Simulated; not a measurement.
# Timings for Sc5Pb3: PBE and r²SCAN

The system is a crystal of composition Sc5Pb3. A relaxation of cell and atoms at the r²SCAN level (16 atoms, 5×5×5 k mesh) needed 60 s, on 6 threads of an Intel Xeon Platinum 8488C (Sapphire Rapids).

Starting cell: 16 atoms, space group P6_3/mcm, edges of 8.467, 8.467 and 6.158 Å, angles of 90°, 90° and 120°, 23.90 Å³ per atom. Relaxations of cell and atoms, run with an electronic-structure code. Settings: no spin polarisation.
- PBE (plane waves to 420 eV with PAW; 6×6×6 mesh): 11 min on 1 thread of an Arm Neoverse V2; relaxed volume 24.59 Å³/atom, no gap
- r²SCAN (plane waves to 500 eV with PAW (an earlier set); 5×5×5 mesh): 60 s on 6 threads of an Intel Xeon Platinum 8488C (Sapphire Rapids); relaxed volume 24.31 Å³/atom, no gap

No cost ratio is given, since the runs differ in hardware and settings.

The r²SCAN run was launched with `dft run input.yaml --threads 6 --pin off --max-ram 14336MiB --backend cpu --events-out ev --progress --plain --runs-dir out`.

Each time is the wall time of a single run on a host shared with other jobs, which makes it rough. The times of the program are those of a development build of December 2026. Results belong to these settings; their convergence is not shown here.
